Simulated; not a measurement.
How long does CCSD(T) take for Rb2F?

Rb2F has 3 atoms, and is taken here as neutral and with spin multiplicity 4, which need not be its ground state. A run at the CCSD(T)/def2-TZVPP level (111 basis functions) needed 7.5 s, on 4 threads of an Arm Neoverse V2, building on an earlier run. Every run below took under a minute.

No bond of normal length joins Rb, Rb and F, which come within 4.89 Å. Single points, computed with an electronic-structure code. Settings: unrestricted; core potential; started from an earlier run. Each one ran with 4 threads of an Arm Neoverse V2.

Method     Basis                       Energy (hartree)  Correlation energy (hartree)  Wall time  Notes
PBE-D4     def2-TZVP (97 functions)    −147.84233        –                             2.5 s      no search from other starts
B97M-V     def2-TZVP (97 functions)    −147.93914        –                             16 s       no search from other starts
r²SCAN-D4  def2-TZVP (97 functions)    −147.92363        –                             6.5 s      no search from other starts
HF         def2-TZVP (97 functions)    −147.01495        –                             0.55 s     no search from other starts
B3LYP-D4   def2-TZVP (97 functions)    −147.97803        –                             2.8 s      no search from other starts
PBE0-D4    def2-TZVP (97 functions)    −147.84756        –                             11 s
PBE-QIDH   def2-TZVP (97 functions)    −147.69492        –                             3.1 s      1 frozen orbital; no search from other starts
MP2        def2-TZVP (97 functions)    −147.35286        −0.33790                      0.50 s     1 frozen orbital; no search from other starts
RPA@PBE    def2-TZVP (97 functions)    −147.57975        −0.57768                      3.0 s      1 frozen orbital; no search from other starts
CCSD(T)    def2-TZVPP (111 functions)  −147.44686        −0.43190                      7.5 s      1 frozen orbital; no search from other starts

No ratio to PBE-D4/def2-TZVP is drawn for the higher levels, because of different settings or a start from an earlier run.

The CCSD(T)/def2-TZVPP run was launched with:
    dft run in.yaml --threads 4 --pin off --events-out ev --progress --plain --max-ram 3916MiB

Each time is the wall time of a single run on a host shared with other jobs, which makes it rough. The program was a development build of December 2026, and later builds may differ in speed. Unless noted, its times include a search for a lower state from other starts. Results belong to these settings; their convergence is not shown here.
